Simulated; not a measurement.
# KCl4: results and run times by method

The system is a crystal of composition KCl4. A run at the r²SCAN level (5 atoms, 6×6×8 k mesh) finished in 1.9 min, on 1 thread of an Intel Xeon Platinum 8259CL (Cascade Lake). Every run below took under five minutes.

Cell: 5 atoms, space group P6/mmm, edges of 6.009, 6.009 and 4.887 Å, angles of 90°, 90° and 120°, 30.56 Å³ per atom. Single points with forces, stress, bands on a path, DOS, Bader charges, populations and fields on a grid, run with an electronic-structure code. Settings: a 6×6×8 k mesh; no spin polarisation. Hardware for each run: 1 thread of an Intel Xeon Platinum 8259CL (Cascade Lake).
- PBE (plane waves to 420 eV with PAW): 76 s; no gap, pressure 0.0 GPa, largest force 0.001 eV/Å
- r²SCAN (plane waves to 500 eV with PAW): 1.9 min; no gap, pressure −0.8 GPa, largest force 0.008 eV/Å

No cost ratio is given, since the runs differ in settings.

The r²SCAN run was launched with `dft run input.yaml --threads 1 --pin off --max-ram 2560MiB --backend cpu --events-out ev --progress --plain --runs-dir out`.

Times are wall-clock times, each measured once on a shared host, where other jobs can slow it. The program was a development build of December 2026, and later builds may differ in speed. The results hold for the settings shown, and need not be converged.
